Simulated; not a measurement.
In2Al30N32: results and run times by method

The system is an interface cell of composition In2Al30N32. A run at the HSE06 level (64 atoms, 3×4×1 k mesh) needed 39 s, on one NVIDIA GB200 GPU and 8 threads of an Arm Neoverse V2. Every run below took under a minute.

Cell: 64 atoms, edges of 5.661, 3.537 and 40.576 Å, angles of 90°. Single points with forces, populations and analysis of states, computed with an electronic-structure code. Settings: a 3×4×1 k mesh; no spin polarisation. Hardware for each run: one NVIDIA GB200 GPU and 8 threads of an Arm Neoverse V2.

Method  Basis        Gap (eV)  Largest force (eV/Å)  Wall time
r²SCAN  PAW, 500 eV  1.92      0.144                 3.8 s
HSE06   PAW, 420 eV  2.59      0.180                 39 s

No cost ratio is given, since the runs differ in settings.

The HSE06 run was launched with:
    dft run in.yaml --threads 8 --pin off --max-ram 118750MiB --runs-dir r --events-out ev --progress --plain --backend cuda --devices 0, --max-vram 170GiB

Each time is the wall time of a single run on a host shared with other jobs, which makes it rough. Other jobs may have used the GPU too. The program was a development build of December 2026, and later builds may differ in speed. Gaps lie between the cell's highest filled and lowest empty level on the k mesh. The results hold for the settings shown, and need not be converged.
